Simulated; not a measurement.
# Timings for AlSiHO2: r²SCAN, CCSD(T) and more

AlSiHO2 (SMILES [O]1[AlH-]2[O][Si+]12) has 5 atoms, and is taken here as neutral and with spin multiplicity 1. A run at the CCSD(T)/def2-TZVPP level (160 basis functions) finished in 40 s, on 1 thread of an Arm Neoverse V1. Every run below took under a minute.

Neighbour distances: Al–Si 2.45 Å, Si–O 1.71 Å, Al–O 1.75 Å, Al–H 1.57 Å. Single points, run with an electronic-structure code. Each run used 1 thread of an Arm Neoverse V1.
- PBE0 (def2-TZVPD, 175 functions; also forces): 7.5 s; energy −682.79509 hartree, HOMO–LUMO gap 5.70 eV, dipole 1.97 D
- CCSD(T) (def2-TZVPP, 160 functions; 12 frozen orbitals): 40 s; energy −682.06201 hartree, correlation energy −0.67720 hartree

No ratio is drawn from the two times, since the runs differ in settings.

Another geometry was used too. Neighbour distances: Al–Si 2.43 Å, Si–O 1.70 Å, Al–O 1.73 Å, Al–H 1.49 Å. Single point, run with an electronic-structure code. Settings: def2-SVP (69 functions); no search from other starts. r²SCAN-D4 took 1.8 s on 1 thread of an Arm Neoverse V1. Result: energy −682.67878 hartree.

The CCSD(T)/def2-TZVPP run was launched with `dft run input.yaml --threads 1 --pin off --max-ram 2610MiB --events-out events.jsonl --progress --plain --runs-dir runs`.

Times are wall-clock times, each measured once on a shared host, where other jobs can slow it. The program was a development build of December 2026, and later builds may differ in speed. Unless noted, its times include a search for a lower state from other starts. The results hold for the settings shown, and need not be converged.
